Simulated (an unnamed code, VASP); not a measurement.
The cost of calculations on LiMg3

The system is a crystal of composition LiMg3. A relaxation of cell and atoms at the r²SCAN level (4 atoms, 6×6×2 k mesh) needed 49 s in the unnamed code, on 2 threads of an Arm Neoverse V1.

Starting cell: 4 atoms, space group P-6m2, edges of 3.142, 3.142 and 15.237 Å, angles of 90°, 90° and 120°, 32.57 Å³ per atom. Relaxation of cell and atoms, run with the unnamed code. Settings: plane waves to 500 eV with PAW; a 6×6×2 k mesh; no spin polarisation. r²SCAN took 49 s on 2 threads of an Arm Neoverse V1. Result: relaxed volume 23.14 Å³/atom, no gap.

Another cell: 4 atoms, space group P-6m2, edges of 3.146, 3.146 and 10.122 Å, angles of 90°, 90° and 120°, 21.69 Å³ per atom. Single point with forces and stress, computed with VASP 6.6.1. Settings: plane waves to 520 eV with PAW (Li_sv, Mg); a 9×9×3 k mesh; no spin polarisation; LDA, with 1 MPI rank on an Intel Xeon Platinum 8259CL (Cascade Lake). Result: no gap, largest force 0.031 eV/Å.

The r²SCAN run was launched with:
    dft run input.yaml --threads 2 --pin off --max-ram 5120MiB --backend cpu --events-out ev --progress --plain --runs-dir out

Times are wall-clock times, each measured once on a host shared with other jobs, which makes it rough. The unnamed code was a development build of December 2026, and later builds may differ in speed. Results belong to these settings; their convergence is not shown here.
